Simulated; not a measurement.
# The cost of calculations on MgSe2

MgSe2 has 3 atoms, and is taken here as neutral and with spin multiplicity 1. A run at the PBE-QIDH/def2-TZVP level (128 basis functions) finished in 8.0 s, on 4 threads of an Arm Neoverse V2, building on an earlier run.

Neighbour distances: Mg–Se 2.42 Å. Single points, computed with an electronic-structure code. Settings: def2-TZVP (128 functions); no search from other starts; started from an earlier run. Each one ran with 4 threads of an Arm Neoverse V2.
- PBE-D4 (also forces): 5.5 s; energy −5002.34470 hartree, dipole 0.01 D
- r²SCAN-D4: 8.5 s; energy −5003.12827 hartree
- BHLYP-D4: 6.5 s; energy −5003.13248 hartree, HOMO–LUMO gap 1.75 eV
- PBE0-D4: 6.0 s; energy −5002.49238 hartree, HOMO–LUMO gap 0.94 eV
- PBE-QIDH (19 frozen orbitals): 8.0 s; energy −5001.82667 hartree

No ratio to PBE-D4 is drawn for the higher levels, since the runs differ in settings.

The PBE-QIDH run was launched with `dft run in.yaml --threads 4 --pin off --events-out ev --progress --plain --max-ram 3916MiB`.

Times are wall-clock times, each measured once on a host shared with other jobs, which makes it rough. The program was a development build of December 2026, and later builds may differ in speed. Results belong to these settings; their convergence is not shown here.
